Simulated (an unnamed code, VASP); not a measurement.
# What r²SCAN cost for NaTi2N3

The system is a crystal of composition NaTi2N3. A relaxation of cell and atoms at the r²SCAN+rVV10 level (6 atoms, 6×6×8 k mesh) finished in 25 min in VASP, with 1 MPI rank on an Intel Xeon.

Starting cell: 6 atoms, space group P6/mmm, edges of 5.336, 5.336 and 2.689 Å, angles of 90°, 90° and 120°, 11.05 Å³ per atom. Relaxation of cell and atoms, run with VASP 6.6.1. Settings: plane waves to 660 eV with PAW (N, Na_pv, Ti_sv); a 6×6×8 k mesh; no spin polarisation. r²SCAN+rVV10 took 25 min with 1 MPI rank on an Intel Xeon. Result: relaxed volume 11.19 Å³/atom, no gap.

The time of r²SCAN+rVV10 includes a first relaxation with PBE, which took 3.5 min.

Starting cell: 6 atoms, space group P6/mmm, edges of 5.502, 5.502 and 3.036 Å, angles of 90°, 90° and 120°, 13.27 Å³ per atom. Relaxation of cell and atoms, run with the unnamed code. Settings: plane waves to 420 eV with PAW; a 6×6×8 k mesh; no spin polarisation; PBEsol. Result: relaxed volume 11.05 Å³/atom, no gap.

Each step of the r²SCAN+rVV10 run was launched with `mpirun -np 1 vasp_std > vasp.out`.

Times are wall-clock times, each measured once on a shared host, where other jobs can slow it. Results belong to these settings; their convergence is not shown here.
